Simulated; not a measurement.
# The cost of calculations on C4H9F2OS

C4H9F2OS (SMILES C[S+](C)(=O)CC(F)F) has 17 atoms, and is taken here with a charge of +1 and with spin multiplicity 1. A run at the CCSD(T)/def2-SVP level (161 basis functions) finished in 86 s, on 4 threads of an Arm Neoverse V1. Every run below took under five minutes.

Neighbour distances include: S–O 1.46 Å, C–S 1.79 to 1.83 Å, C–F 1.35 to 1.36 Å, C–C 1.53 Å. Single points, run with an electronic-structure code. Each run used 4 threads of an Arm Neoverse V1.
- MP2 (def2-TZVPP, 385 functions; 12 frozen orbitals): 16 s; energy −829.48406 hartree, correlation energy −1.59967 hartree
- CCSD(T) (def2-SVP, 161 functions; 12 frozen orbitals): 86 s; energy −828.54319 hartree, correlation energy −1.35475 hartree

No ratio is drawn from the two times, since the runs differ in settings.

Another geometry was used too. Neighbour distances include: S–O 1.42 Å, C–S 1.80 to 1.84 Å, C–F 1.35 Å, C–C 1.52 Å. Single point, run with an electronic-structure code. Settings: def2-SVP (161 functions); no search from other starts. r²SCAN-D4 took 2.9 s on 4 threads of an Arm Neoverse V1. Result: energy −829.91927 hartree.

The CCSD(T)/def2-SVP run was launched with `dft run input.yaml --threads 4 --pin off --max-ram 7830MiB --events-out events.jsonl --progress --plain --runs-dir runs`.

Times are wall-clock times, each measured once on a shared host, where other jobs can slow it. The program was a development build of December 2026, and later builds may differ in speed. Unless noted, its times include a search for a lower state from other starts. The results hold for the settings shown, and need not be converged.
